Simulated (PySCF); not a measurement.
# What r²SCAN and ωB97X cost for LaOF

LaOF has 3 atoms, and is taken here with a charge of −1 and with spin multiplicity 1. A run at the ωB97X level (59 basis functions) needed 2.0 s in PySCF, on 2 threads of an Arm Neoverse V1, building on an earlier run. Every run below took under ten seconds.

Neighbour distances: La–F 2.32 Å, La–O 2.07 Å. Single points with forces, run with PySCF 2.14.0. Settings: La lcecp-0-SVP with ECP47, O def2-SVP, F def2-SVP (59 functions); density fitting; one f electron in the core, outside the multiplicity; started from an earlier run. Each run used 2 threads of an Arm Neoverse V1.

| Method | Energy (hartree) | HOMO–LUMO gap (eV) | Wall time |
| --- | --- | --- | --- |
| r²SCAN | −201.00618 | 0.92 | 2.2 s |
| ωB97X | −201.02230 | 5.38 | 2.0 s |

No cost ratio is given, because of a start from an earlier run. The highest filled level lies above zero in at least one run, where the extra charge is then held only by the finite basis.

The ωB97X run was launched with `OMP_NUM_THREADS=2 python run.py`.

Each time is the wall time of a single run on a host shared with other jobs, which makes it rough. Results belong to these settings; their convergence is not shown here.
